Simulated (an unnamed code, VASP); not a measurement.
The cost of calculations on BaBrF

The system is a crystal of composition BaBrF. A run at the G₀W₀@PBE level (6 atoms, 4×4×2 k mesh) finished in 14 s in the unnamed code, on one NVIDIA H100 GPU and 2 threads of an AMD EPYC 7R13 (Zen 3).

Cell: 6 atoms, space group P4/nmm, edges of 4.508, 4.508 and 7.441 Å, angles of 90°, 25.20 Å³ per atom. Single points, run with the unnamed code. Settings: no spin polarisation.

Method       Basis        k mesh  Gap (eV)  Pressure (GPa)  Largest force (eV/Å)  Wall time  Hardware                                            Notes
PBE          PAW, 420 eV  4×4×4   4.86      1.5             0.072                 5.5 s      1 thread, Arm Neoverse V1                           also forces and stress
r²SCAN       PAW, 500 eV  6×6×4   5.38      0.5             0.019                 7.4 s      2 threads, AMD EPYC 7R13 (Zen 3)                    also forces, stress and bands on a path
HSE06        PAW, 420 eV  4×4×4   6.06      0.7             0.024                 29 s       1 × NVIDIA H100 + 2 threads, AMD EPYC 7R13 (Zen 3)  also forces, stress, bands on a path and fields on a grid
PBE0         PAW, 420 eV  4×4×4   6.79      0.6             0.022                 33 s       1 × NVIDIA H100 + 2 threads, AMD EPYC 7R13 (Zen 3)  also forces, stress and bands on a path
G₀W₀@HSE06   PAW, 420 eV  4×4×2   7.53      –               –                     29 s       1 × NVIDIA H100 + 2 threads, AMD EPYC 7R13 (Zen 3)  343 empty bands; screening to 100 eV; contour deformation
G₀W₀@PBE     PAW, 420 eV  4×4×2   7.17      –               –                     14 s       1 × NVIDIA H100 + 2 threads, AMD EPYC 7R13 (Zen 3)  761 empty bands; screening to 170 eV; contour deformation
G₀W₀@PBEsol  PAW, 420 eV  4×4×2   7.12      –               –                     19 s       1 × NVIDIA H100 + 2 threads, AMD EPYC 7R13 (Zen 3)  761 empty bands; screening to 170 eV; contour deformation

No ratio to PBE is drawn for the higher levels, since the runs differ in hardware and settings. The gap is 1.20 eV wider with HSE06 than with PBE. The 7.53 eV of G₀W₀@HSE06 is a quasiparticle gap; its starting point has 6.06 eV.

The starting cell is the same as above. Relaxations of cell and atoms, run with the unnamed code. Settings: a 6×6×4 k mesh; no spin polarisation. Hardware for each run: 2 threads of an Arm Neoverse V1.

Method  Basis        Relaxed volume (Å³/atom)  Gap (eV)  Wall time  Notes
PBEsol  PAW, 420 eV  24.47                     4.67      50 s       also fields on a grid
r²SCAN  PAW, 500 eV  25.49                     5.41      55 s

No ratio is drawn from the two times, since the runs differ in settings.

The cell is the same as at the start above. Single points, computed with VASP 6.6.1. Settings: no spin polarisation.

Method     Basis                                k mesh  Gap (eV)  Pressure (GPa)  Largest force (eV/Å)  Hardware                                                  Notes
PBE        PAW (Ba_sv, Br, F), 520 eV           6×6×4   4.88      2.2             0.180                 1 MPI rank, Intel Xeon Platinum 8375C (Ice Lake)          also forces, stress and fields on a grid
G₀W₀@PBE   PAW (Ba_sv_GW, Br_GW, F_GW), 500 eV  2×2×2   7.09      –               –                     4 MPI ranks, Intel Xeon Platinum 8488C (Sapphire Rapids)  444 bands; screening to 120 eV; PRECFOCK = Fast
evGW₀@PBE  PAW (Ba_sv_GW, Br_GW, F_GW), 500 eV  2×2×2   7.47      –               –                     4 MPI ranks, Intel Xeon 6975P-C (Granite Rapids)          444 bands; screening to 120 eV; 4 iterations; PRECFOCK = Fast

The 7.09 eV of G₀W₀@PBE is a quasiparticle gap; its starting point has 4.86 eV.

Each step of the evGW₀@PBE run was launched with:
    mpirun -np 4 vasp_std > vasp.out

Each time is the wall time of a single run on a host shared with other jobs, which makes it rough. Other jobs may have used the GPU too. The unnamed code was a development build of December 2026, and later builds may differ in speed. Gaps are read on the k mesh, which can miss the band edges. Results belong to these settings; their convergence is not shown here.
